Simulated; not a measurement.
# How long does B2GP-PLYP take for CH4AlCl?

CH4AlCl (SMILES [AlH2][CH2]Cl) has 7 atoms, and is taken here as neutral and with spin multiplicity 3, which need not be its ground state. A run at the B2GP-PLYP/cc-pVTZ level (154 basis functions) needed 14 s, on 2 threads of an Arm Neoverse V1. Every run below took under a minute.

Neighbour distances: C–Cl 1.79 Å, Al–C 1.97 Å, Al–H 1.58 to 1.59 Å, C–H 1.09 Å. Single point with forces, computed with an electronic-structure code. Settings: def2-SVP (70 functions); unrestricted. ωB97X-V took 19 s on 2 threads of an Arm Neoverse V1. Result: energy −742.55663 hartree, dipole 4.84 D.

Another geometry was used too. Neighbour distances: C–Cl 1.80 Å, Al–C 2.01 Å, Al–H 1.54 to 1.59 Å, C–H 1.08 to 1.09 Å. The geometry need not be a minimum. Single point with forces, computed with an electronic-structure code. Settings: cc-pVTZ (154 functions); unrestricted; density fitting. B2GP-PLYP (11 frozen orbitals) took 14 s on 2 threads of an Arm Neoverse V1. Result: energy −742.59926 hartree.

The B2GP-PLYP/cc-pVTZ run was launched with `dft run in.yaml --threads 2 --pin off --events-out ev --progress --plain --max-ram 4352MiB`.

Times are wall-clock times, each measured once on a shared host, where other jobs can slow it. The times of the program are those of a development build of December 2026. Unless noted, its times include a search for a lower state from other starts. The results hold for the settings shown, and need not be converged.
